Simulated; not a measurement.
# The cost of calculations on KO3Cl

The system is a crystal of composition KO3Cl. A run at the PBE0 level (20 atoms, 2×4×4 k mesh) took 3.5 min, on 6 threads of an Intel Xeon Platinum 8375C (Ice Lake).

Starting cell: 20 atoms, space group Pnma, edges of 13.368, 5.582 and 4.650 Å, angles of 90°, 17.35 Å³ per atom. Relaxations of cell and atoms, computed with an electronic-structure code. Settings: no spin polarisation.

| Method | Basis | k mesh | Relaxed volume (Å³/atom) | Gap (eV) | Wall time | Hardware |
| --- | --- | --- | --- | --- | --- | --- |
| PBE | PAW, 420 eV | 2×4×4 | 18.72 | 5.53 | 11 min | 1 thread, Intel Xeon at 2.5 GHz (Skylake/Cascade Lake) |
| r²SCAN | PAW (an earlier set), 500 eV | 2×6×6 | 17.03 | 6.11 | 3.2 min | 6 threads, Intel Xeon Platinum 8375C (Ice Lake) |

No ratio is drawn from the two times, since the runs differ in hardware and settings.

Another cell: 20 atoms, space group Pnma, edges of 13.141, 5.568 and 4.657 Å, angles of 90°, 17.03 Å³ per atom. Single point with forces, stress, DOS, Bader charges, populations and fields on a grid, computed with an electronic-structure code. Settings: plane waves to 420 eV with PAW (an earlier set); a 2×4×4 k mesh; no spin polarisation. PBE0 took 3.5 min on 6 threads of an Intel Xeon Platinum 8375C (Ice Lake). Result: gap 8.14 eV, pressure −0.7 GPa, largest force 0.735 eV/Å.

The forces show that the atoms are well away from equilibrium.

The PBE0 run was launched with `dft run input.yaml --threads 6 --pin off --max-ram 14336MiB --backend cpu --events-out ev --progress --plain --runs-dir out`.

Each time is the wall time of a single run on a host shared with other jobs, which makes it rough. The times of the program are those of a development build of December 2026. Gaps are read on the k mesh, which can miss the band edges. Results belong to these settings; their convergence is not shown here.
